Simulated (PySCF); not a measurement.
# The cost of calculations on C4H6F2

C4H6F2 (SMILES C=C(F)C(C)F) has 12 atoms, and is taken here as neutral and with spin multiplicity 1. A run at the ωB97X-D3(BJ)/ma-def2-SVP level (138 basis functions) needed 5.3 s in PySCF, on 1 thread of an Arm Neoverse V2. Every run below took under a minute.

Neighbour distances: C–F 1.34 to 1.38 Å, C–C 1.33 to 1.51 Å, C–H 1.09 to 1.10 Å. Single points, run with PySCF 2.14.0 (with in-house routines). Settings: density fitting. Hardware for each run: 1 thread of an Arm Neoverse V2.
- r²SCAN (aug-pcseg-1, 192 functions): 30 s; energy −355.45551 hartree, HOMO–LUMO gap 5.81 eV, dipole 2.27 D
- ωB97X-D3(BJ) (ma-def2-SVP, 138 functions): 5.3 s; energy −355.53874 hartree, HOMO–LUMO gap 11.86 eV, dipole 2.64 D

No cost ratio is given, since the runs differ in settings.

Each time is the wall time of a single run on a host shared with other jobs, which makes it rough. Results belong to these settings; their convergence is not shown here.
